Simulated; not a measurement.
# C3H9FOSi: results and run times by method

C3H9FOSi (SMILES CO[Si](C)(C)F) has 15 atoms, and is taken here as neutral and with spin multiplicity 3, which need not be its ground state. A run at the PBE0/def2-SVPD level (202 basis functions) needed 26 s, on 4 threads of an Arm Neoverse V1. Every run below took under a minute.

Neighbour distances include: Si–F 1.64 Å, Si–O 1.66 Å, Si–C 1.86 to 1.87 Å, C–O 1.41 Å. Single point, computed with an electronic-structure code. Settings: def2-SVPD (202 functions); unrestricted. PBE0 took 26 s on 4 threads of an Arm Neoverse V1. Result: energy −583.40784 hartree.

Another geometry was used too. Neighbour distances include: Si–F 1.63 Å, Si–O 1.62 Å, Si–C 1.88 to 1.90 Å, C–O 1.40 Å. Single point, run with an electronic-structure code. Settings: def2-SVP (133 functions); unrestricted; no search from other starts. r²SCAN-D4 took 6.6 s on 2 threads of an Arm Neoverse V2. Result: energy −583.63090 hartree.

The PBE0/def2-SVPD run was launched with `dft run input.yaml --threads 4 --pin off --max-ram 7830MiB --events-out events.jsonl --progress --plain --runs-dir runs`.

Each time is the wall time of a single run on a host shared with other jobs, which makes it rough. The program was a development build of December 2026, and later builds may differ in speed. Unless noted, its times include a search for a lower state from other starts. Results belong to these settings; their convergence is not shown here.
